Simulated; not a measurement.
# AlSiNH6Se: results and run times by method

AlSiNH6Se (SMILES [SiH3][NH][AlH][SeH]) has 10 atoms, and is taken here as neutral and with spin multiplicity 1. A run at the CCSD(T)/def2-TZVPP level (247 basis functions) finished in 66 s, on 4 threads of an Intel Xeon Platinum 8581C (Emerald Rapids). Every run below took under five minutes.

Neighbour distances include: Al–Se 2.32 Å, Si–N 1.73 Å, Al–N 1.78 Å, Se–H 1.47 Å. Single points, run with an electronic-structure code. Hardware for each run: 4 threads of an Intel Xeon Platinum 8581C (Emerald Rapids).

| Method | Basis | Energy (hartree) | Correlation energy (hartree) | HOMO–LUMO gap (eV) | Dipole (D) | Wall time | Notes |
| --- | --- | --- | --- | --- | --- | --- | --- |
| PBE-D4 | def2-TZVPP (247 functions) | −2991.25421 | – | 4.64 | 1.49 | 1.6 s | also forces |
| r²SCAN-D4 | def2-TZVPP (247 functions) | −2991.88127 | – | 5.23 | 1.61 | 2.9 s | also forces |
| PBE0-D4 | def2-TZVPP (247 functions) | −2991.39223 | – | 6.52 | – | 2.1 s |  |
| ωB97M-V | def2-TZVPP (247 functions) | −2991.77102 | – | 10.27 | 1.69 | 6.5 s | also forces |
| ωB97X-V | def2-TZVPP (247 functions) | −2991.65242 | – | 10.66 | – | 4.6 s |  |
| B2PLYP | def2-TZVPP (247 functions) | −2991.31421 | – | – | – | 3.6 s | 20 frozen orbitals |
| MP2 | def2-QZVPP (466 functions) | −2989.88279 | −1.02584 | – | – | 15 s | 20 frozen orbitals |
| CCSD(T) | def2-TZVPP (247 functions) | −2989.55177 | −0.76152 | – | – | 66 s | 20 frozen orbitals |

With matching settings and hardware, r²SCAN-D4/def2-TZVPP took about 1.8 times as long as PBE-D4/def2-TZVPP, and ωB97M-V/def2-TZVPP about 4.1 times. No ratio to PBE-D4/def2-TZVPP is drawn for the other higher levels, since the runs differ in settings.

The CCSD(T)/def2-TZVPP run was launched with `dft run in.yaml --threads 4 --pin off --events-out ev --progress --plain --max-ram 10444MiB`.

Times are wall-clock times, each measured once on a host shared with other jobs, which makes it rough. The times of the program are those of a development build of December 2026. Unless noted, its times include a search for a lower state from other starts. Results belong to these settings; their convergence is not shown here.
